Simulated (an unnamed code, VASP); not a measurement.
What PBE and r²SCAN cost for CuZn11F24

The system is a supercell of composition CuZn11F24 with a charge of −1 per cell. A run at the r²SCAN level (36 atoms, 3×3×2 k mesh) took 6.4 min in VASP, on one NVIDIA H100 GPU and 4 MPI ranks on an AMD EPYC 7R13 (Zen 3).

Cell: 36 atoms, edges of 6.654, 6.654 and 9.401 Å, angles of 90°, 11.56 Å³ per atom. Single point with forces, stress and field gradients, computed with VASP 6.6.1. Settings: plane waves to 580 eV with PAW (Cu, F, Zn); a 3×3×2 k mesh; no spin polarisation. r²SCAN took 6.4 min on one NVIDIA H100 GPU and 4 MPI ranks on an AMD EPYC 7R13 (Zen 3). Result: no gap, largest force 0.141 eV/Å.

The time of r²SCAN includes a first step with PBE, which took 3.4 min. A busy host probably lengthened the run of r²SCAN.

Starting cell: 36 atoms, edges of 6.654, 6.654 and 9.401 Å, angles of 90°, 11.56 Å³ per atom. Its atoms' positions may differ from those above. Relaxation of the atoms, computed with the unnamed code. Further output: populations, fields on a grid and field gradients. Settings: plane waves to 420 eV with PAW; a 3×3×2 k mesh; no spin polarisation; PBE on 1 thread of an Arm Neoverse V2. Result: no gap.

Each step of the r²SCAN run was launched with:
    mpirun -np 4 vasp_std > vasp.out

Each time is the wall time of a single run on a shared host, where other jobs can slow it. Other jobs may have used the GPU too. The unnamed code was a development build of December 2026. The results hold for the settings shown, and need not be converged.
